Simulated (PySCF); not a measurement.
# Timings for C7H11N2: CAM-B3LYP and PBE0

C7H11N2 (SMILES CNc1ccc([NH3+])cc1) has 20 atoms, and is taken here with a charge of +1 and with spin multiplicity 1. An NMR calculation at the PBE0/pcSseg-1 level (208 basis functions) finished in 25 s in PySCF, on 1 thread of an Intel Xeon 6975P-C (Granite Rapids).

Neighbour distances: C–N 1.35 to 1.47 Å, C–C 1.38 to 1.42 Å, N–H 1.01 to 1.03 Å, C–H 1.09 to 1.10 Å. TDDFT calculation with polarisability, run with PySCF 2.14.0 (with in-house routines). Settings: def2-SVPD (268 functions); density fitting; continuum solvent, chloroform. CAM-B3LYP (6 singlets) took 49 s on 1 thread of an Intel Xeon 6975P-C (Granite Rapids). Result: lowest singlet excitation 4.49 eV, HOMO–LUMO gap 7.55 eV.

The geometry is the same as above. NMR calculation, computed with PySCF 2.14.0 (with in-house routines). Settings: pcSseg-1 (208 functions); density fitting; continuum solvent, water. PBE0 took 25 s on 1 thread of an Intel Xeon 6975P-C (Granite Rapids). Result: mean C shielding 71.6 ppm, mean H shielding 25.77 ppm, HOMO–LUMO gap 5.39 eV.

Times are wall-clock times, each measured once on a shared host, where other jobs can slow it. The results hold for the settings shown, and need not be converged.
